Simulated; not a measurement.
CH4BN: results and run times by method

CH4BN has 7 atoms, and is taken here as neutral and with spin multiplicity 1. A run at the CCSD(T)/def2-TZVPP level (149 basis functions) took 9.6 s, on 4 threads of an Intel Xeon at 2.5 GHz. Every run below took under ten seconds.

Neighbour distances: B–N 1.24 Å, B–C 1.53 Å, N–H 0.99 Å, C–H 1.09 Å. The geometry need not be a minimum. Single points, computed with an electronic-structure code. Hardware for each run: 4 threads of an Intel Xeon at 2.5 GHz.

Method     Basis                       Energy (hartree)  Correlation energy (hartree)  HOMO–LUMO gap (eV)  Wall time  Notes
BLYP-D4    def2-TZVPP (149 functions)  −120.14343        –                             –                   1.3 s
PBE-D4     def2-TZVPP (149 functions)  −120.01981        –                             –                   1.2 s
B97M-V     def2-TZVPP (149 functions)  −120.18591        –                             –                   3.6 s
r²SCAN-D4  def2-TZVPP (149 functions)  −120.10801        –                             –                   2.0 s
B3LYP-D4   def2-TZVPP (149 functions)  −120.20013        –                             –                   1.9 s
PBE0-D4    def2-TZVPP (149 functions)  −120.03287        –                             8.78                1.8 s
ωB97M-V    def2-TZVPP (149 functions)  −120.12721        –                             –                   3.7 s
B2PLYP     def2-TZVPP (149 functions)  −120.07869        –                             –                   2.5 s      3 frozen orbitals
MP2        def2-QZVPP (291 functions)  −119.91219        −0.50670                      –                   9.0 s      3 frozen orbitals
RPA@PBE    def2-TZVPP (149 functions)  −120.15491        −0.78024                      –                   3.5 s      3 frozen orbitals
CCSD(T)    def2-TZVPP (149 functions)  −119.91776        −0.51803                      –                   9.6 s      3 frozen orbitals

On like hardware and at like settings, B2PLYP/def2-TZVPP took about 2.2 times as long as PBE-D4/def2-TZVPP, RPA@PBE/def2-TZVPP about 3.0 times and CCSD(T)/def2-TZVPP about 8.2 times. No ratio to PBE-D4/def2-TZVPP is drawn for MP2/def2-QZVPP, since the runs differ in settings.

The CCSD(T)/def2-TZVPP run was launched with:
    dft run in.yaml --threads 4 --pin off --events-out ev --progress --plain --max-ram 9574MiB

Times are wall-clock times, each measured once on a shared host, where other jobs can slow it. The times of the program are those of a development build of December 2026. Unless noted, its times include a search for a lower state from other starts. The results hold for the settings shown, and need not be converged.
